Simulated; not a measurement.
# What PBEsol and HSE06 cost for In29Ga3P32

The system is a periodic cell of composition In29Ga3P32. A run at the HSE06 level (64 atoms, 1×1×1 shifted k mesh) finished in 13 min, on 7 threads of an Arm Neoverse V2.

Cell: 64 atoms, space group P1, edges of 11.668 Å, angles of 90°, 24.82 Å³ per atom. Single points with forces, populations and analysis of states, run with an electronic-structure code. Settings: plane waves to 420 eV with PAW; a 1×1×1 shifted k mesh; no spin polarisation; symmetry off. Each one ran with 7 threads of an Arm Neoverse V2.

| Method | Gap (eV) | Largest force (eV/Å) | Wall time | Notes |
| --- | --- | --- | --- | --- |
| PBEsol | 1.31 | 4.915 | 64 s | also stress |
| HSE06 | 2.13 | 5.340 | 13 min |  |

No cost ratio is given, since the runs differ in settings. From PBEsol to HSE06 the gap goes from 1.31 to 2.13 eV. The forces show that the atoms are well away from equilibrium.

Each time is the wall time of a single run on a shared host, where other jobs can slow it. The program was a development build of December 2026, and later builds may differ in speed. Gaps are read on the k mesh, which can miss the band edges. Results belong to these settings; their convergence is not shown here.
